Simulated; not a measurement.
# Timings for Ga4BiN3: PBE and r²SCAN

The system is a crystal of composition Ga4BiN3. A run at the r²SCAN level (8 atoms, 8×4×6 k mesh) needed 37 s, on 2 threads of an AMD EPYC 7R13 (Zen 3).

Cell: 8 atoms, space group Pmm2, edges of 3.222, 7.719 and 4.850 Å, angles of 90°, 15.08 Å³ per atom. Single points with forces, stress and bands on a path, computed with an electronic-structure code. Settings: an 8×4×6 k mesh; no spin polarisation. Each one ran with 2 threads of an AMD EPYC 7R13 (Zen 3).

| Method | Basis | Gap (eV) | Pressure (GPa) | Largest force (eV/Å) | Wall time | Notes |
| --- | --- | --- | --- | --- | --- | --- |
| PBE | PAW, 420 eV | none | 4.2 | 0.175 | 28 s |  |
| r²SCAN | PAW, 500 eV | none | 0.0 | 0.002 | 37 s | also fields on a grid |

No cost ratio is given, since the runs differ in settings.

Starting cell: 8 atoms, space group Pmm2, edges of 3.256, 7.824 and 4.911 Å, angles of 90°, 15.64 Å³ per atom. Relaxation of cell and atoms, run with an electronic-structure code. Settings: plane waves to 500 eV with PAW; an 8×4×6 k mesh; no spin polarisation. r²SCAN took 2.7 min on 2 threads of an AMD EPYC 7R13 (Zen 3). Result: relaxed volume 15.08 Å³/atom, no gap.

The r²SCAN (single point) run was launched with `dft run input.yaml --threads 2 --pin off --max-ram 29491MiB --backend cpu --events-out ev --progress --plain --runs-dir out`.

Each time is the wall time of a single run on a host shared with other jobs, which makes it rough. The program was a development build of December 2026, and later builds may differ in speed. Results belong to these settings; their convergence is not shown here.
